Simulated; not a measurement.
# Timings for C5H11O2: PBE, B2PLYP and more

C5H11O2 (SMILES CCCOC(C)=[OH+]) has 18 atoms, and is taken here with a charge of +1 and with spin multiplicity 1. A run at the B2PLYP/def2-TZVPP level took 27 s, on 4 threads of an Intel Xeon at 2.5 GHz (Skylake/Cascade Lake). Every run below took under a minute.

Neighbour distances: C–O 1.25 to 1.49 Å, C–C 1.47 to 1.52 Å, O–H 0.97 Å, C–H 1.09 to 1.10 Å. Single points, run with an electronic-structure code. Settings: def2-TZVPP. Hardware for each run: 4 threads of an Intel Xeon at 2.5 GHz (Skylake/Cascade Lake).

| Method | Energy (hartree) | Wall time | Notes |
| --- | --- | --- | --- |
| LDA | −344.56361 | 5.7 s |  |
| PBE-D4 | −347.07236 | 8.7 s |  |
| r²SCAN-D4 | −347.30118 | 15 s |  |
| B3LYP-D4 | −347.51899 | 12 s |  |
| PBE0-D4 | −347.10090 | 11 s |  |
| ωB97M-V | −347.33998 | 28 s |  |
| B2PLYP | −347.20674 | 27 s | 7 frozen orbitals |

At the same numerical settings on the same kind of machine, r²SCAN-D4 took about 1.7 times as long as PBE-D4, ωB97M-V about 3.3 times and B2PLYP about 3.1 times.

The B2PLYP run was launched with `dft run input.yaml --threads 4 --pin off --max-ram 10240MiB --backend cpu --events-out ev --progress --plain --runs-dir out`.

Each time is the wall time of a single run on a shared host, where other jobs can slow it. The program was a development build of December 2026, and later builds may differ in speed. Unless noted, its times include a search for a lower state from other starts. The results hold for the settings shown, and need not be converged.
